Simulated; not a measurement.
# How long does r²SCAN take for VN?

The system is a crystal of composition VN. A relaxation of cell and atoms at the r²SCAN level (2 atoms, 16×16×16 k mesh) needed 10 s, on 2 threads of an Intel Xeon 6975P-C (Granite Rapids).

Starting cell: 2 atoms, space group Fm-3m, edges of 2.920 Å, angles of 60°, 8.81 Å³ per atom. Relaxations of cell and atoms, computed with an electronic-structure code. Settings: a 16×16×16 k mesh; no spin polarisation. Each one ran with 2 threads of an Intel Xeon 6975P-C (Granite Rapids).
- LDA (plane waves to 420 eV with PAW): 6.5 s; relaxed volume 8.25 Å³/atom, no gap
- PBE (plane waves to 420 eV with PAW): 5.8 s; relaxed volume 8.72 Å³/atom, no gap
- r²SCAN (plane waves to 500 eV with PAW): 10 s; relaxed volume 8.61 Å³/atom, no gap

No ratio to PBE is drawn for r²SCAN, since the runs differ in settings.

The r²SCAN run was launched with `dft run input.yaml --threads 2 --pin off --max-ram 14336MiB --backend cpu --events-out ev --progress --plain --runs-dir out`.

Times are wall-clock times, each measured once on a host shared with other jobs, which makes it rough. The times of the program are those of a development build of December 2026. Results belong to these settings; their convergence is not shown here.
